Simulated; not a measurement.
How long does CCSD(T) take for CH6N2O?

CH6N2O has 10 atoms, and is taken here as neutral and with spin multiplicity 1. A run at the CCSD(T)/def2-TZVPP level (208 basis functions) finished in 6.5 s, on 4 threads of an AMD EPYC 9R45 (Zen 5). Every run below took under ten seconds.

Neighbour distances: C–N 1.31 Å, O–H 0.96 Å, N–H 1.00 to 1.18 Å, C–H 1.09 Å. No bond of normal length joins CH5N2 and HO, which come within 1.33 Å. The geometry comes from a search for a transition state. Single points, computed with an electronic-structure code. Hardware for each run: 4 threads of an AMD EPYC 9R45 (Zen 5).

Method     Basis                       Energy (hartree)  Correlation energy (hartree)  HOMO–LUMO gap (eV)  Wall time  Notes
LDA        def2-TZVPP (208 functions)  −224.72845        –                             –                   0.35 s
PBE-D4     def2-TZVPP (208 functions)  −226.27456        –                             –                   0.55 s
B97M-V     def2-TZVPP (208 functions)  −226.47337        –                             –                   1.6 s
r²SCAN-D4  def2-TZVPP (208 functions)  −226.40621        –                             –                   0.80 s
HF         STO-3G (26 functions)       −222.08221        –                             –                   0.10 s
B3LYP-D4   def2-TZVPP (208 functions)  −226.53968        –                             –                   0.70 s
PBE0-D4    def2-TZVPP (208 functions)  −226.27362        –                             7.50                0.70 s
ωB97M-V    def2-TZVPP (208 functions)  −226.43074        –                             –                   1.6 s
B2PLYP     def2-TZVPP (208 functions)  −226.35089        –                             –                   1.2 s      4 frozen orbitals
MP2        def2-QZVPP (408 functions)  −226.11371        −0.93231                      –                   4.2 s      4 frozen orbitals
RPA@PBE    def2-TZVPP (208 functions)  −226.48019        −1.35848                      –                   1.6 s      4 frozen orbitals
CCSD(T)    def2-TZVPP (208 functions)  −226.09293        −0.92249                      –                   6.5 s      4 frozen orbitals

At the same numerical settings on the same kind of machine, B2PLYP/def2-TZVPP took about 0.77 times as long as B97M-V/def2-TZVPP, RPA@PBE/def2-TZVPP about as long and CCSD(T)/def2-TZVPP about 4.2 times. A ratio under one can come from fewer iterations or a quieter host. No ratio to B97M-V/def2-TZVPP is drawn for B3LYP-D4/def2-TZVPP, PBE0-D4/def2-TZVPP or MP2/def2-QZVPP, because of different settings or a very short run.

The CCSD(T)/def2-TZVPP run was launched with:
    dft run in.yaml --threads 4 --pin off --events-out ev --progress --plain --max-ram 9574MiB

Each time is the wall time of a single run on a shared host, where other jobs can slow it. The program was a development build of December 2026, and later builds may differ in speed. Unless noted, its times include a search for a lower state from other starts. The results hold for the settings shown, and need not be converged.
